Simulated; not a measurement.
Mg32AsS31 at 2 levels of theory: results, times and hardware

The system is a supercell of composition Mg32AsS31 with a charge of +1 per cell. A run at the HSE06 level (64 atoms, 1×1×1 shifted k mesh) needed 46 s, on one NVIDIA GB300 GPU and 8 threads of an Arm Neoverse V2. Every run below took under a minute.

Cell: 64 atoms, edges of 10.364 Å, angles of 90°, 17.39 Å³ per atom. Single point with forces, populations and analysis of states, computed with an electronic-structure code. Settings: plane waves to 420 eV with PAW; a 1×1×1 shifted k mesh; spin-polarised; symmetry off. HSE06 took 46 s on one NVIDIA GB300 GPU and 8 threads of an Arm Neoverse V2. Result: largest force 0.200 eV/Å.

At one k point in this cell, the results of HSE06 may be off.

Starting cell: 64 atoms, edges of 10.364 Å, angles of 90°, 17.39 Å³ per atom. Its atoms' positions may differ from those above. Relaxation of the atoms, computed with an electronic-structure code. Further output: populations. Settings: plane waves to 420 eV with PAW; a 1×1×1 shifted k mesh; spin-polarised; symmetry off. PBEsol took 6.8 s on one NVIDIA GB300 GPU and 8 threads of an Arm Neoverse V2. Result: gap 0.49 eV, net moment 2.00 μB.

The HSE06 run was launched with:
    dft run in.yaml --threads 8 --pin off --max-ram 118750MiB --runs-dir r --events-out ev --progress --plain --backend cuda --devices 0,

Times are wall-clock times, each measured once on a shared host, where other jobs can slow it. Other jobs may have used the GPU too. The program was a development build of December 2026, and later builds may differ in speed. With spin, its times can include a search for a lower state. Gaps lie between the cell's highest filled and lowest empty level on the k mesh. The results hold for the settings shown, and need not be converged.
